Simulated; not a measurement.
# Timings for C2H7Sn: HF and r²SCAN

C2H7Sn (SMILES C[CH][SnH3]) has 10 atoms, and is taken here as neutral and with spin multiplicity 2. A run at the r²SCAN-D4/def2-SVP level (89 basis functions) took 5.4 s, on 2 threads of an Intel Xeon at 2.5 GHz (Skylake/Cascade Lake).

Neighbour distances: Sn–C 2.09 Å, C–C 1.47 Å, Sn–H 1.65 to 1.67 Å, C–H 1.08 to 1.09 Å. Single points, run with an electronic-structure code. Settings: unrestricted. Hardware for each run: 2 threads of an Intel Xeon at 2.5 GHz (Skylake/Cascade Lake).
- r²SCAN-D4 (def2-SVP, 89 functions; no search from other starts; core potential): 5.4 s; energy −294.58795 hartree
- HF (STO-3G, 44 functions): 2.0 s; energy −6042.14711 hartree

No cost ratio is given, since the runs differ in settings.

The r²SCAN-D4/def2-SVP run was launched with `dft run input.yaml --threads 2 --pin off --max-ram 4350MiB --events-out events.jsonl --progress --plain --runs-dir runs`.

Times are wall-clock times, each measured once on a shared host, where other jobs can slow it. The program was a development build of December 2026, and later builds may differ in speed. Unless noted, its times include a search for a lower state from other starts. Results belong to these settings; their convergence is not shown here.
